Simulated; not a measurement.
# GaBGeH3Cl: results and run times by method

GaBGeH3Cl has 7 atoms, and is taken here as neutral and with spin multiplicity 1. A run at the r²SCAN-D4/def2-SVP level (111 basis functions) took 2.6 s, on 2 threads of an Intel Xeon Platinum 8259CL (Cascade Lake). Every run below took under ten seconds.

Neighbour distances include: Ga–Ge 2.74 Å, Ga–Cl 2.50 Å, B–Ge 1.99 Å, B–Cl 1.77 Å. Single points, run with an electronic-structure code. Each run used 2 threads of an Intel Xeon Platinum 8259CL (Cascade Lake).

| Method | Basis | Energy (hartree) | HOMO–LUMO gap (eV) | Wall time | Notes |
| --- | --- | --- | --- | --- | --- |
| r²SCAN-D4 | def2-SVP (111 functions) | −4487.97276 | 2.64 | 2.6 s | no search from other starts |
| HF | STO-3G (53 functions) | −4433.25094 | – | 5.4 s |  |

No cost ratio is given, since the runs differ in settings.

The r²SCAN-D4/def2-SVP run was launched with `dft run input.yaml --threads 2 --pin off --max-ram 4350MiB --events-out events.jsonl --progress --plain --runs-dir runs`.

Times are wall-clock times, each measured once on a shared host, where other jobs can slow it. The program was a development build of December 2026, and later builds may differ in speed. Unless noted, its times include a search for a lower state from other starts. Results belong to these settings; their convergence is not shown here.
